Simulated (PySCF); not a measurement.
# C3H10Si2 at 5 levels of theory: results, times and hardware

C3H10Si2 (SMILES CC([SiH3])=C[SiH3]) has 15 atoms, and is taken here as neutral and with spin multiplicity 1. An NMR calculation at the B3LYP/pcSseg-1 level (149 basis functions) finished in 14 s in PySCF, on 1 thread of an Arm Neoverse V1.

Neighbour distances: Si–C 1.88 to 1.89 Å, C–C 1.35 to 1.50 Å, Si–H 1.49 to 1.50 Å, C–H 1.10 Å. NMR calculations, computed with PySCF 2.14.0 (with in-house routines). Settings: pcSseg-1 (149 functions); density fitting. Each one ran with 1 thread of an Arm Neoverse V1.
- KT3: 19 s; mean C shielding 79.3 ppm, mean H shielding 27.63 ppm, HOMO–LUMO gap 4.80 eV
- PBE: 21 s; mean C shielding 69.0 ppm, mean H shielding 27.36 ppm, HOMO–LUMO gap 4.74 eV
- B3LYP: 14 s; mean C shielding 66.9 ppm, mean H shielding 27.67 ppm, HOMO–LUMO gap 6.36 eV
- B97-2: 12 s; mean C shielding 74.2 ppm, mean H shielding 27.65 ppm, HOMO–LUMO gap 6.48 eV
- PBE0: 13 s; mean C shielding 72.3 ppm, mean H shielding 27.48 ppm, HOMO–LUMO gap 6.76 eV

On like hardware and at like settings, PBE0 took about 0.61 times as long as PBE. A ratio under one can come from fewer iterations or a quieter host.

Each time is the wall time of a single run on a shared host, where other jobs can slow it. Results belong to these settings; their convergence is not shown here.
